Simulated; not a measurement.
# How long does CCSD(T) take for CH4AlClGa?

CH4AlClGa (SMILES [CH3][Ga+][AlH][Cl]) has 8 atoms, and is taken here with a charge of +1 and with spin multiplicity 1. A run at the CCSD(T)/def2-SVP level (102 basis functions) needed 6.0 s, on 2 threads of an Arm Neoverse V2. Every run below took under ten seconds.

Neighbour distances include: Ga–Al 2.60 Å, Ga–C 1.94 Å, Al–Cl 2.08 Å, Al–H 1.56 Å. Single points, computed with an electronic-structure code. Hardware for each run: 2 threads of an Arm Neoverse V2.
- PBE0 (def2-TZVPD, 216 functions; also forces): 9.0 s; energy −2667.27388 hartree, HOMO–LUMO gap 4.89 eV
- MP2 (def2-TZVPP, 219 functions; 20 frozen orbitals): 4.8 s; energy −2665.37229 hartree, correlation energy −0.63057 hartree
- CCSD(T) (def2-SVP, 102 functions; 20 frozen orbitals): 6.0 s; energy −2664.77625 hartree, correlation energy −0.57127 hartree

No ratio to PBE0/def2-TZVPD is drawn for MP2/def2-TZVPP or CCSD(T)/def2-SVP, since the runs differ in settings.

Another geometry was used too. Neighbour distances include: Ga–Al 2.68 Å, Ga–C 2.07 Å, Al–Cl 1.99 Å, Al–H 1.54 Å. Single point, run with an electronic-structure code. Settings: def2-SVP (102 functions); no search from other starts. r²SCAN-D4 took 1.8 s on 2 threads of an Arm Neoverse V2. Result: energy −2667.20597 hartree, HOMO–LUMO gap 3.40 eV.

The CCSD(T)/def2-SVP run was launched with `dft run input.yaml --threads 2 --pin off --max-ram 4350MiB --events-out events.jsonl --progress --plain --runs-dir runs`.

Times are wall-clock times, each measured once on a shared host, where other jobs can slow it. The program was a development build of December 2026, and later builds may differ in speed. Unless noted, its times include a search for a lower state from other starts. Results belong to these settings; their convergence is not shown here.
